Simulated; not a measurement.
# How long does r²SCAN take for YHg3?

The system is a crystal of composition YHg3. A relaxation of cell and atoms at the r²SCAN level (8 atoms, 6×6×8 k mesh) finished in 46 s, on 4 threads of an AMD EPYC 7B13 (Zen 3).

Starting cell: 8 atoms, space group P6_3/mmc, edges of 6.620, 6.620 and 4.953 Å, angles of 90°, 90° and 120°, 23.50 Å³ per atom. Relaxations of cell and atoms, run with an electronic-structure code. Settings: no spin polarisation.
- PBE (plane waves to 420 eV with PAW; 9×9×8 mesh; also fields on a grid): 4.7 min on 1 thread of an Arm Neoverse V1; relaxed volume 24.05 Å³/atom, no gap
- r²SCAN (plane waves to 500 eV with PAW; 6×6×8 mesh): 46 s on 4 threads of an AMD EPYC 7B13 (Zen 3); relaxed volume 23.37 Å³/atom, no gap

No cost ratio is given, since the runs differ in hardware and settings.

The r²SCAN run was launched with `dft run input.yaml --threads 4 --pin off --max-ram 8192MiB --backend cpu --events-out ev --progress --plain --runs-dir out`.

Times are wall-clock times, each measured once on a host shared with other jobs, which makes it rough. The times of the program are those of a development build of December 2026. Results belong to these settings; their convergence is not shown here.
